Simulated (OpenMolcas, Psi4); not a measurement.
# How long does CCSD take for CH4FSi?

CH4FSi (SMILES [CH2][SiH2]F) has 7 atoms, and is taken here as neutral and with spin multiplicity 4, which need not be its ground state. A run at the CCSD/6-311+G** level (98 basis functions) took 2.4 min in Psi4, on 1 thread of an AMD EPYC 7R13 (Zen 3).

Neighbour distances: Si–F 1.60 Å, Si–C 1.83 Å, Si–H 1.49 Å, C–H 1.09 Å. Single points, run with Psi4 1.11. Settings: 6-311+G** (98 functions); unrestricted.

| Method | Energy (hartree) | Correlation energy (hartree) | Dipole (D) | Wall time | Hardware | Notes |
| --- | --- | --- | --- | --- | --- | --- |
| HF | −428.32786 | – | 1.17 | 10 s | 1 thread, Intel Xeon Platinum 8259CL (Cascade Lake) | also forces |
| M06-2X | −429.51503 | – | 1.46 | 57 s | 1 thread, Intel Xeon 6975P-C (Granite Rapids) |  |
| MP2 | −428.76006 | −0.43219 | – | 11 s | 1 thread, Intel Xeon Platinum 8259CL (Cascade Lake) | 7 frozen orbitals |
| CCSD | −428.79460 | −0.46674 | – | 2.4 min | 1 thread, AMD EPYC 7R13 (Zen 3) | 7 frozen orbitals |

No ratio to HF is drawn for M06-2X, MP2 or CCSD, since the runs differ in hardware or settings. MP2 gives 93 % of the correlation energy of CCSD.

The geometry is the same as above. Single points, computed with OpenMolcas 26.06. Settings: 6-311+G** (98 functions); unrestricted. Each run used 1 thread of an Intel Xeon Platinum 8488C (Sapphire Rapids).

| Method | Energy (hartree) | Dipole (D) |
| --- | --- | --- |
| PBE | −429.31688 | 5.36 |
| r²SCAN | −429.52388 | 1.57 |
| HF | −428.32786 | 1.17 |
| PBE0 | −429.33911 | 1.37 |

The CCSD run was launched with `psi4 --qcschema input.json -n 1 --memory 1600MB`.

Times are wall-clock times, each measured once on a host shared with other jobs, which makes it rough. Results belong to these settings; their convergence is not shown here.
